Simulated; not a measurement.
What PBE and CCSD(T) cost for C2H4NSi

C2H4NSi has 8 atoms, and is taken here with a charge of +1 and with spin multiplicity 1. A run at the CCSD(T)/def2-TZVPP level (191 basis functions) took 34 s, on 2 threads of an AMD EPYC 7R43 (Zen 3). Every run below took under a minute.

Neighbour distances: Si–C 1.86 to 2.02 Å, C–N 1.15 Å, N–H 1.01 Å, C–H 1.09 to 1.10 Å. Single points, computed with an electronic-structure code. Settings: def2-TZVPP (191 functions). Each one ran with 2 threads of an AMD EPYC 7R43 (Zen 3).

Method     Energy (hartree)  Correlation energy (hartree)  HOMO–LUMO gap (eV)  Wall time  Notes
PBE-D4     −422.27021        –                             –                   1.6 s
r²SCAN-D4  −422.47187        –                             –                   2.8 s
B3LYP-D4   −422.61586        –                             –                   2.5 s
PBE0-D4    −422.30011        –                             3.88                2.3 s
ωB97M-V    −422.51486        –                             –                   6.5 s
CCSD(T)    −421.86042        −0.65998                      –                   34 s       8 frozen orbitals

With matching settings and hardware, r²SCAN-D4 took about 1.7 times as long as PBE-D4, ωB97M-V about 3.9 times and CCSD(T) about 21 times.

The CCSD(T) run was launched with:
    dft run in.yaml --threads 2 --pin off --events-out ev --progress --plain --max-ram 4352MiB

Times are wall-clock times, each measured once on a host shared with other jobs, which makes it rough. The program was a development build of December 2026, and later builds may differ in speed. Unless noted, its times include a search for a lower state from other starts. The results hold for the settings shown, and need not be converged.
